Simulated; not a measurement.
# CH4O3SW at 11 levels of theory: results, times and hardware

CH4O3SW (SMILES C[O][W](=[O])([OH])=[S]) has 10 atoms, and is taken here as neutral and with spin multiplicity 1. A run at the CCSD(T)/def2-TZVPP level (278 basis functions) needed 14 min, on 4 threads of an Arm Neoverse V1.

Neighbour distances include: W–S 2.14 Å, W–O 1.70 to 1.88 Å, C–O 1.41 Å, O–H 0.96 Å. Single points, run with an electronic-structure code. Settings: core potential. Hardware for each run: 4 threads of an Arm Neoverse V1.

| Method | Basis | Energy (hartree) | Correlation energy (hartree) | HOMO–LUMO gap (eV) | Dipole (D) | Wall time | Notes |
| --- | --- | --- | --- | --- | --- | --- | --- |
| BLYP-D4 | def2-TZVPP (278 functions) | −731.78082 | – | 3.45 | – | 4.0 s |  |
| revPBE-D4 | def2-TZVPP (278 functions) | −731.75953 | – | 3.50 | – | 3.7 s |  |
| B97M-V | def2-TZVPP (278 functions) | −731.63932 | – | 3.96 | – | 19 s |  |
| r²SCAN-D4 | def2-TZVPP (278 functions) | −731.69820 | – | 3.83 | 3.39 | 9.0 s | also forces |
| HSE06-D4 | def2-TZVPP (278 functions) | −731.35047 | – | 4.66 | – | 6.5 s |  |
| PBE0-D4 | def2-TZVPP (278 functions) | −731.37046 | – | 5.43 | – | 6.0 s |  |
| ωB97X-V | def2-TZVPP (278 functions) | −731.60566 | – | 9.76 | – | 14 s |  |
| B2PLYP | def2-TZVPP (278 functions) | −731.39393 | – | – | – | 12 s | 9 frozen orbitals |
| MP2 | def2-QZVPP (499 functions) | −730.73360 | −1.72152 | – | – | 39 s | 9 frozen orbitals |
| RPA@PBE | def2-TZVPP (278 functions) | −731.20264 | −2.31637 | – | – | 12 s | 9 frozen orbitals |
| CCSD(T) | def2-TZVPP (278 functions) | −730.60870 | −1.62116 | – | – | 14 min | 9 frozen orbitals |

With matching settings and hardware, B2PLYP/def2-TZVPP took about 2.9 times as long as BLYP-D4/def2-TZVPP, RPA@PBE/def2-TZVPP about 3.0 times and CCSD(T)/def2-TZVPP about 210 times. No ratio to BLYP-D4/def2-TZVPP is drawn for r²SCAN-D4/def2-TZVPP or MP2/def2-QZVPP, since the runs differ in settings.

The CCSD(T)/def2-TZVPP run was launched with `dft run in.yaml --threads 4 --pin off --events-out ev --progress --plain --max-ram 11315MiB`.

Each time is the wall time of a single run on a host shared with other jobs, which makes it rough. The times of the program are those of a development build of December 2026. Unless noted, its times include a search for a lower state from other starts. The results hold for the settings shown, and need not be converged.
